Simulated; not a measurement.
# The cost of calculations on C3H3BrF2

C3H3BrF2 (SMILES FC=CC(F)Br) has 9 atoms, and is taken here as neutral and with spin multiplicity 1. A run at the r²SCAN-D4/def2-SVP level (117 basis functions) took 2.1 s, on 2 threads of an Intel Xeon. Every run below took under ten seconds.

Neighbour distances: C–Br 1.99 Å, C–F 1.33 to 1.35 Å, C–C 1.32 to 1.48 Å, C–H 1.08 to 1.09 Å. Single points, run with an electronic-structure code. Each run used 2 threads of an Intel Xeon.

| Method | Basis | Energy (hartree) | Wall time | Notes |
| --- | --- | --- | --- | --- |
| r²SCAN-D4 | def2-SVP (117 functions) | −2889.21250 | 2.1 s | no search from other starts |
| HF | STO-3G (46 functions) | −2854.65313 | 0.41 s |  |

No cost ratio is given, since the runs differ in settings.

The r²SCAN-D4/def2-SVP run was launched with `dft run input.yaml --threads 2 --pin off --max-ram 4350MiB --events-out events.jsonl --progress --plain --runs-dir runs`.

Each time is the wall time of a single run on a host shared with other jobs, which makes it rough. The times of the program are those of a development build of December 2026. Unless noted, its times include a search for a lower state from other starts. The results hold for the settings shown, and need not be converged.
